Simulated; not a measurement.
# The cost of calculations on TaIn31O48

The system is a supercell of composition TaIn31O48 with a charge of +2 per cell. A run at the HSE06 level (80 atoms, 1×1×1 k mesh) finished in 88 s, on 8 threads of an Intel Xeon 6975P-C (Granite Rapids), building on an earlier run. Every run below took under five minutes.

Cell: 80 atoms, edges of 10.289 Å, angles of 90°, 13.61 Å³ per atom. Single points with forces, computed with an electronic-structure code. Settings: no spin polarisation. Each one ran with 8 threads of an Intel Xeon 6975P-C (Granite Rapids).

| Method | Basis | k mesh | Gap (eV) | Largest force (eV/Å) | Wall time | Notes |
| --- | --- | --- | --- | --- | --- | --- |
| PBE | PAW (an earlier set), 420 eV | 2×2×2 shifted | 2.03 | 0.077 | 37 s | started from an earlier run; also populations and analysis of states |
| r²SCAN | PAW (an earlier set), 500 eV | 1×1×1 | 1.47 | 0.112 | 9.3 s |  |
| HSE06 | PAW (an earlier set), 420 eV | 1×1×1 | 2.43 | 0.222 | 88 s | started from an earlier run; also populations and analysis of states |

No ratio to PBE is drawn for r²SCAN or HSE06, since the runs differ in settings.

The HSE06 run was launched with `dft run input.yaml --threads 8 --pin off --max-ram 19783MiB --backend cpu --events-out ev --progress --plain --runs-dir out`.

Times are wall-clock times, each measured once on a shared host, where other jobs can slow it. The program was a development build of December 2026, and later builds may differ in speed. Gaps lie between the cell's highest filled and lowest empty level on the k mesh. The results hold for the settings shown, and need not be converged.
